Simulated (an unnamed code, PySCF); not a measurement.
# What r²SCAN and CCSD(T) cost for C4H12B2

C4H12B2 (SMILES BCBCCC) has 18 atoms, and is taken here as neutral and with spin multiplicity 1. A run at the CCSD(T)/def2-SVP level (144 basis functions) finished in 6.3 s in the unnamed code, on 4 threads of an AMD EPYC 9R45 (Zen 5).

Neighbour distances: C–C 1.52 to 1.53 Å, B–C 1.55 to 1.57 Å, C–H 1.10 to 1.11 Å, B–H 1.21 Å. Single points, run with the unnamed code. Hardware for each run: 4 threads of an AMD EPYC 9R45 (Zen 5).

| Method | Basis | Energy (hartree) | Correlation energy (hartree) | Wall time | Notes |
| --- | --- | --- | --- | --- | --- |
| MP2 | def2-TZVPP (354 functions) | −208.79062 | −0.90655 | 2.6 s | 6 frozen orbitals |
| CCSD(T) | def2-SVP (144 functions) | −208.51599 | −0.85353 | 6.3 s | 6 frozen orbitals |

No cost ratio is given, since the runs differ in settings.

Another geometry was used too. Neighbour distances: C–C 1.52 to 1.53 Å, B–C 1.56 to 1.58 Å, C–H 1.09 to 1.10 Å, B–H 1.17 Å. NMR calculation with field gradients and fields on a grid, run with PySCF 2.14.0 (with in-house routines). Settings: pcSseg-1 (162 functions); density fitting; PBE0. Result: mean C shielding 150.6 ppm, mean H shielding 28.24 ppm, HOMO–LUMO gap 6.59 eV.

Another geometry was used too. Neighbour distances: C–C 1.53 Å, B–C 1.56 to 1.58 Å, C–H 1.09 to 1.10 Å, B–H 1.17 Å. Single point, computed with the unnamed code. Settings: def2-SVP (144 functions); no search from other starts. r²SCAN-D4 took 0.56 s on 4 threads of an AMD EPYC 9R45 (Zen 5). Result: energy −209.02474 hartree.

The CCSD(T)/def2-SVP run was launched with `dft run input.yaml --threads 4 --pin off --max-ram 7830MiB --events-out events.jsonl --progress --plain --runs-dir runs`.

Times are wall-clock times, each measured once on a shared host, where other jobs can slow it. The unnamed code was a development build of December 2026, and later builds may differ in speed. Unless noted, its times include a search for a lower state from other starts. Results belong to these settings; their convergence is not shown here.
